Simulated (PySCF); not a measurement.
# The cost of calculations on C3H10O3Si

C3H10O3Si (SMILES CO[SiH2]OCCO) has 17 atoms, and is taken here as neutral and with spin multiplicity 1. An NMR calculation at the B3LYP/pcSseg-1 level (176 basis functions) finished in 21 s in PySCF, on 1 thread of an Arm Neoverse V2. Every run below took under a minute.

Neighbour distances include: Si–O 1.64 to 1.68 Å, C–O 1.40 to 1.41 Å, C–C 1.52 Å, Si–H 1.49 Å. NMR calculations, run with PySCF 2.14.0 (with in-house routines). Settings: pcSseg-1 (176 functions); density fitting. Each run used 1 thread of an Arm Neoverse V2.
- B3LYP: 21 s; mean C shielding 115.3 ppm, mean H shielding 27.54 ppm, HOMO–LUMO gap 7.87 eV
- PBE0 (also field gradients): 24 s; mean C shielding 121.8 ppm, mean H shielding 27.43 ppm, HOMO–LUMO gap 8.37 eV

No cost ratio is given, since the runs differ in settings.

Times are wall-clock times, each measured once on a host shared with other jobs, which makes it rough. Results belong to these settings; their convergence is not shown here.
